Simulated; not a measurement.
# Timings for C2H4BF: PBE, CCSD(T) and more

C2H4BF has 8 atoms, and is taken here as neutral and with spin multiplicity 1. A run at the CCSD(T)/def2-TZVPP level (180 basis functions) finished in 47 s, on 2 threads of an Arm Neoverse V1.

Neighbour distances include: C–F 1.39 Å, C–C 1.49 Å, B–C 1.38 Å, C–H 1.09 Å. Single points, computed with an electronic-structure code. Settings: def2-TZVPP (180 functions). Each run used 2 threads of an Arm Neoverse V1.
- PBE-D4: 1.6 s; energy −203.06881 hartree
- r²SCAN-D4: 3.3 s; energy −203.20194 hartree
- B3LYP-D4: 2.3 s; energy −203.32999 hartree
- PBE0-D4: 2.2 s; energy −203.08301 hartree, HOMO–LUMO gap 5.16 eV
- ωB97M-V: 7.5 s; energy −203.23334 hartree
- CCSD(T) (4 frozen orbitals): 47 s; energy −202.91524 hartree, correlation energy −0.72439 hartree

With matching settings and hardware, r²SCAN-D4 took about 2.0 times as long as PBE-D4, ωB97M-V about 4.6 times and CCSD(T) about 28 times.

The CCSD(T) run was launched with `dft run in.yaml --threads 2 --pin off --events-out ev --progress --plain --max-ram 4352MiB`.

Times are wall-clock times, each measured once on a shared host, where other jobs can slow it. The times of the program are those of a development build of December 2026. Unless noted, its times include a search for a lower state from other starts. Results belong to these settings; their convergence is not shown here.
